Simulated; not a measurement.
# C4H12N at 4 levels of theory: results, times and hardware

C4H12N (SMILES CC(C)(C)[NH3+]) has 17 atoms, and is taken here with a charge of +1 and with spin multiplicity 1. A run at the CCSD(T)/def2-SVP level (130 basis functions) took 19 s, on 2 threads of an Intel Xeon Platinum 8488C (Sapphire Rapids). Every run below took under a minute.

Neighbour distances: C–N 1.53 Å, C–C 1.52 Å, N–H 1.03 Å, C–H 1.10 Å. Single points, computed with an electronic-structure code. Hardware for each run: 2 threads of an Intel Xeon Platinum 8488C (Sapphire Rapids).

| Method | Basis | Energy (hartree) | Correlation energy (hartree) | HOMO–LUMO gap (eV) | Wall time | Notes |
| --- | --- | --- | --- | --- | --- | --- |
| PBE0 | def2-SVPD (196 functions) | −213.77629 | – | 9.94 | 6.6 s | also forces |
| MP2 | def2-TZVPP (323 functions) | −213.70873 | −0.92318 | – | 9.6 s | 5 frozen orbitals |
| CCSD(T) | def2-SVP (130 functions) | −213.40251 | −0.85124 | – | 19 s | 5 frozen orbitals |

No ratio to PBE0/def2-SVPD is drawn for MP2/def2-TZVPP or CCSD(T)/def2-SVP, since the runs differ in settings.

Another geometry was used too. Neighbour distances: C–N 1.53 Å, C–C 1.52 Å, N–H 1.03 Å, C–H 1.09 Å. Single point, computed with an electronic-structure code. Settings: def2-SVP (130 functions); no search from other starts. r²SCAN-D4 took 2.6 s on 2 threads of an Intel Xeon Platinum 8488C (Sapphire Rapids). Result: energy −213.88497 hartree.

The CCSD(T)/def2-SVP run was launched with `dft run input.yaml --threads 2 --pin off --max-ram 4350MiB --events-out events.jsonl --progress --plain --runs-dir runs`.

Each time is the wall time of a single run on a shared host, where other jobs can slow it. The times of the program are those of a development build of December 2026. Unless noted, its times include a search for a lower state from other starts. The results hold for the settings shown, and need not be converged.
